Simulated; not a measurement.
# How long does r²SCAN take for SiPH4ClF2?

SiPH4ClF2 has 9 atoms, and is taken here as neutral and with spin multiplicity 1. A geometry optimisation at the r²SCAN/cc-pVDZ level (102 basis functions) needed 23 s, on 4 threads of an Arm Neoverse V2. Every run below took under a minute.

Neighbour distances at the start: Si–Cl 2.10 Å, Si–F 1.63 Å, P–H 1.43 to 1.44 Å, Si–H 1.47 Å. No bond of normal length joins SiHClF2 and PH3, which come within 2.48 Å. Geometry optimisation, computed with an electronic-structure code. Settings: cc-pVDZ (102 functions). r²SCAN took 23 s on 4 threads of an Arm Neoverse V2. Result: energy −1293.12047 hartree, dipole 2.03 D.

Neighbour distances at the start: Si–Cl 2.10 Å, Si–F 1.61 Å, P–H 1.43 to 1.44 Å, Si–H 1.48 Å. No bond of normal length joins SiHClF2 and PH3, which come within 2.58 Å. Geometry optimisation, run with an electronic-structure code. Settings: 6-31G* (95 functions). PBE took 40 s on 2 threads of an Arm Neoverse V1. Result: energy −1292.53118 hartree, dipole 1.78 D.

The r²SCAN/cc-pVDZ run was launched with `dft run input.yaml --threads 4 --pin off --max-ram 5120MiB --backend cpu --events-out ev --progress --plain --runs-dir out`.

Each time is the wall time of a single run on a host shared with other jobs, which makes it rough. The program was a development build of December 2026, and later builds may differ in speed. Unless noted, its times include a search for a lower state from other starts. Results belong to these settings; their convergence is not shown here.
